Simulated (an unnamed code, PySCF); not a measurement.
# How long does CCSD(T) take for C4H8O2?

C4H8O2 (SMILES CC1OCCO1) has 14 atoms, and is taken here as neutral and with spin multiplicity 1. A run at the CCSD(T)/def2-TZVPP level (298 basis functions) finished in 6.0 s in the unnamed code, on one NVIDIA H100 GPU and 2 threads of an AMD EPYC 7R13 (Zen 3).

Neighbour distances: C–O 1.40 to 1.42 Å, C–C 1.50 to 1.53 Å, C–H 1.09 to 1.11 Å. Single points, computed with the unnamed code. Each run used one NVIDIA H100 GPU and 2 threads of an AMD EPYC 7R13 (Zen 3).

| Method | Basis | Energy (hartree) | Correlation energy (hartree) | HOMO–LUMO gap (eV) | Dipole (D) | Wall time | Notes |
| --- | --- | --- | --- | --- | --- | --- | --- |
| LDA | def2-TZVPP (298 functions) | −305.25681 | – | 6.34 | – | 2.4 s |  |
| revPBE-D4 | def2-TZVPP (298 functions) | −307.72907 | – | 6.45 | – | 3.6 s |  |
| B97M-V | def2-TZVPP (298 functions) | −307.75189 | – | 7.08 | – | 3.3 s |  |
| r²SCAN-D4 | def2-TZVPP (298 functions) | −307.62632 | – | 7.43 | 1.07 | 3.2 s | also forces |
| HSE06-D4 | def2-TZVPP (298 functions) | −307.43636 | – | 8.06 | – | 2.9 s |  |
| PBE0-D4 | def2-TZVPP (298 functions) | −307.45312 | – | 8.84 | – | 3.4 s |  |
| r²SCANh-D4 | def2-TZVPP (298 functions) | −307.61160 | – | 8.29 | – | 3.4 s |  |
| B2PLYP | def2-TZVPP (298 functions) | −307.54860 | – | – | – | 3.5 s | 6 frozen orbitals |
| MP2 | def2-QZVPP (582 functions) | −307.20196 | −1.22530 | – | – | 4.5 s | 6 frozen orbitals |
| RPA@PBE | def2-TZVPP (298 functions) | −307.73100 | −1.83421 | – | – | 5.5 s | 6 frozen orbitals |
| CCSD(T) | def2-TZVPP (298 functions) | −307.19402 | −1.23155 | – | – | 6.0 s | 6 frozen orbitals |

No ratio to LDA/def2-TZVPP is drawn for the higher levels, because of different settings or a GPU on a shared host.

Another geometry was used too. Neighbour distances: C–O 1.41 to 1.43 Å, C–C 1.50 to 1.53 Å, C–H 1.09 to 1.10 Å. Single points, computed with PySCF 2.14.0. Settings: density fitting. Each run used 4 threads of an Intel Xeon 6975P-C (Granite Rapids).

| Method | Basis | Energy (hartree) | Correlation energy (hartree) | HOMO–LUMO gap (eV) | Dipole (D) | Notes |
| --- | --- | --- | --- | --- | --- | --- |
| PBE-D4 | def2-TZVPP (298 functions) | −307.43119 | – | 6.38 | 1.02 |  |
| r²SCAN-D4 | def2-TZVPP (298 functions) | −307.62660 | – | 7.40 | 1.06 |  |
| PBE0-D4 | def2-TZVPP (298 functions) | −307.45277 | – | 8.81 | 1.11 |  |
| B2PLYP | def2-TZVPP (298 functions) | −307.54884 | – | – | – | 6 frozen orbitals |
| MP2 | cc-pVTZ (292 functions) | −307.09831 | −1.14828 | – | – | 6 frozen orbitals |
| CCSD(T) | cc-pVDZ (124 functions) | −306.86296 | −1.00546 | – | – | 6 frozen orbitals |

The CCSD(T)/def2-TZVPP run was launched with `dft run in.yaml --threads 2 --pin off --events-out ev --progress --plain --max-ram 32768MiB --backend cuda --devices 0, --max-vram 18GiB`.

Times are wall-clock times, each measured once on a shared host, where other jobs can slow it. Other jobs may have used the GPU too. The unnamed code was a development build of December 2026, and later builds may differ in speed. Unless noted, its times include a search for a lower state from other starts. Results belong to these settings; their convergence is not shown here.
